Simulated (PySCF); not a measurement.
# What mPW1PW91 and PBE0 cost for C8H14N2Si

C8H14N2Si (SMILES C=C(C)[SiH2]n1ccnc1CC) has 25 atoms, and is taken here as neutral and with spin multiplicity 1. A run at the PBE0/def2-SVP level (228 basis functions) finished in 23 s in PySCF, on 1 thread of an AMD EPYC 7B13 (Zen 3).

Neighbour distances include: Si–N 1.75 Å, Si–C 1.89 Å, C–N 1.30 to 1.38 Å, C–C 1.33 to 1.53 Å. NMR calculation, run with PySCF 2.14.0 (with in-house routines). Settings: 6-31G* (186 functions); density fitting. mPW1PW91 took 42 s on 1 thread of an AMD EPYC 7B13 (Zen 3). Result: mean C shielding 107.1 ppm, mean H shielding 28.80 ppm, HOMO–LUMO gap 6.01 eV.

The geometry is the same as above. Single point, computed with PySCF 2.14.0 (with in-house routines). Settings: def2-SVP (228 functions); density fitting. PBE0 took 23 s on 1 thread of an AMD EPYC 7B13 (Zen 3). Result: energy −711.25924 hartree, HOMO–LUMO gap 5.93 eV, dipole 3.70 D.

Times are wall-clock times, each measured once on a shared host, where other jobs can slow it. The results hold for the settings shown, and need not be converged.
